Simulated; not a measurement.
# GeSi6: results and run times by method

GeSi6 has 7 atoms, and is taken here as neutral and with spin multiplicity 1. A run at the CCSD(T)/def2-SVP level (140 basis functions) needed 12 s, on 4 threads of an Arm Neoverse V1, building on an earlier run.

Neighbour distances: Ge–Si 2.60 to 2.78 Å, Si–Si 2.33 to 2.51 Å. Single points, run with an electronic-structure code. Settings: no search from other starts; started from an earlier run. Hardware for each run: 4 threads of an Arm Neoverse V1.

| Method | Basis | Energy (hartree) | Correlation energy (hartree) | HOMO–LUMO gap (eV) | Dipole (D) | Wall time | Notes |
| --- | --- | --- | --- | --- | --- | --- | --- |
| PBE-D4 | def2-TZVP (270 functions) | −3812.87200 | – | 1.97 | 0.35 | 5.5 s | also forces |
| B97M-V | def2-TZVP (270 functions) | −3813.19661 | – | 2.24 | – | 17 s |  |
| r²SCAN-D4 | def2-TZVP (270 functions) | −3813.85373 | – | 2.14 | – | 11 s |  |
| CAM-B3LYP-D4 | def2-TZVP (270 functions) | −3814.10405 | – | 5.32 | – | 12 s |  |
| PBE0-D4 | def2-TZVP (270 functions) | −3813.05257 | – | 3.37 | – | 13 s |  |
| CCSD(T) | def2-SVP (140 functions) | −3808.88796 | −0.86068 | – | – | 12 s | 39 frozen orbitals |

No ratio to PBE-D4/def2-TZVP is drawn for the higher levels, since the runs differ in settings.

The CCSD(T)/def2-SVP run was launched with `dft run in.yaml --threads 4 --pin off --events-out ev --progress --plain --max-ram 4787MiB`.

Each time is the wall time of a single run on a host shared with other jobs, which makes it rough. The program was a development build of December 2026, and later builds may differ in speed. The results hold for the settings shown, and need not be converged.
